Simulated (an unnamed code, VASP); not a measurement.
# What r²SCAN cost for SrSb2O4

The system is a crystal of composition SrSb2O4. A relaxation of cell and atoms at the r²SCAN+rVV10 level (7 atoms, 4×4×4 k mesh) needed 43 s in the unnamed code, on 4 threads of an Intel Xeon Platinum 8375C (Ice Lake).

Starting cell: 7 atoms, space group P-42m, edges of 5.342, 5.342 and 5.278 Å, angles of 90°, 21.52 Å³ per atom. Relaxation of cell and atoms, run with the unnamed code. Further output: fields on a grid. Settings: plane waves to 500 eV with PAW; a 4×4×4 k mesh; no spin polarisation. r²SCAN+rVV10 took 43 s on 4 threads of an Intel Xeon Platinum 8375C (Ice Lake). Result: relaxed volume 21.28 Å³/atom, gap 0.14 eV.

The cell is the same as at the start above. Single point with forces, stress and fields on a grid, computed with VASP 6.6.1. Settings: plane waves to 600 eV with PAW (O, Sb, Sr_sv); a 4×4×4 k mesh; no spin polarisation; PBEsol. Result: gap 0.05 eV, pressure −0.1 GPa, largest force 0.048 eV/Å.

The r²SCAN+rVV10 run was launched with `dft run input.yaml --threads 4 --pin off --max-ram 4608MiB --backend cpu --events-out ev --progress --plain --runs-dir out`.

Each time is the wall time of a single run on a host shared with other jobs, which makes it rough. The times of the unnamed code are those of a development build of December 2026. Gaps are read on the k mesh, which can miss the band edges. Results belong to these settings; their convergence is not shown here.
